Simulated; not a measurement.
# Timings for C5H7O2P: HF and r²SCAN

C5H7O2P (SMILES C#CP(=O)(O)C=CC) has 15 atoms, and is taken here as neutral and with spin multiplicity 1. A run at the r²SCAN-D4/def2-SVP level (151 basis functions) took 3.3 s, on 2 threads of an Intel Xeon at 2.7 GHz. Every run below took under ten seconds.

Neighbour distances include: P–O 1.47 to 1.61 Å, C–P 1.78 to 1.80 Å, C–C 1.20 to 1.49 Å, O–H 0.96 Å. Single points, computed with an electronic-structure code. Each one ran with 2 threads of an Intel Xeon at 2.7 GHz.

| Method | Basis | Energy (hartree) | Wall time | Notes |
| --- | --- | --- | --- | --- |
| r²SCAN-D4 | def2-SVP (151 functions) | −685.91339 | 3.3 s | no search from other starts |
| HF | STO-3G (51 functions) | −675.45897 | 0.61 s |  |

No ratio is drawn from the two times, since the runs differ in settings.

The r²SCAN-D4/def2-SVP run was launched with `dft run input.yaml --threads 2 --pin off --max-ram 5220MiB --events-out events.jsonl --progress --plain --runs-dir runs`.

Each time is the wall time of a single run on a host shared with other jobs, which makes it rough. The program was a development build of December 2026, and later builds may differ in speed. Unless noted, its times include a search for a lower state from other starts. Results belong to these settings; their convergence is not shown here.
